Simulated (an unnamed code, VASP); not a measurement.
# Mo3Se4: results and run times by method

The system is a crystal of composition Mo3Se4. A relaxation of cell and atoms at the r²SCAN level (14 atoms, 4×4×4 k mesh) needed 44 s in the unnamed code, on 4 threads of an AMD EPYC 9R45 (Zen 5).

Starting cell: 14 atoms, space group R-3, edges of 6.658 Å, angles of 91.6°, 21.06 Å³ per atom. Relaxations of cell and atoms, run with the unnamed code. Settings: no spin polarisation.
- LDA (plane waves to 420 eV with PAW (an earlier set); 4×4×4 mesh): 23 s on 4 threads of an AMD EPYC 9R45 (Zen 5); relaxed volume 20.15 Å³/atom, no gap
- PBE (plane waves to 420 eV with PAW (an earlier set); 4×4×4 mesh): 23 s on 4 threads of an AMD EPYC 9R45 (Zen 5); relaxed volume 22.05 Å³/atom, no gap
- r²SCAN (plane waves to 500 eV with PAW (an earlier set); 4×4×4 mesh): 44 s on 4 threads of an AMD EPYC 9R45 (Zen 5); relaxed volume 21.99 Å³/atom, no gap
- r²SCAN (plane waves to 500 eV with PAW; 6×6×6 mesh; also fields on a grid): 7.6 min on 4 threads of an Intel Xeon Platinum 8259CL (Cascade Lake); relaxed volume 22.17 Å³/atom, no gap

No ratio to PBE is drawn for r²SCAN (4×4×4 mesh) or r²SCAN (6×6×6 mesh), since the runs differ in hardware or settings.

Cell: 14 atoms, space group R-3, edges of 6.658 Å, angles of 91.6°, 21.06 Å³ per atom. Single point with forces, stress and field gradients, computed with VASP 6.6.1. Settings: plane waves to 520 eV with PAW (Mo_sv, Se); a 5×5×5 k mesh; no spin polarisation; r²SCAN on one NVIDIA H100 GPU and 1 MPI rank on an AMD EPYC 7R13 (Zen 3). Result: no gap, pressure 0.8 GPa, largest force 0.312 eV/Å.

r²SCAN includes a first step with PBE.

The r²SCAN (unnamed code, 4×4×4 mesh) run was launched with `dft run input.yaml --threads 4 --pin off --max-ram 10240MiB --backend cpu --events-out ev --progress --plain --runs-dir out`.

Times are wall-clock times, each measured once on a host shared with other jobs, which makes it rough. The times of the unnamed code are those of a development build of December 2026. The results hold for the settings shown, and need not be converged.
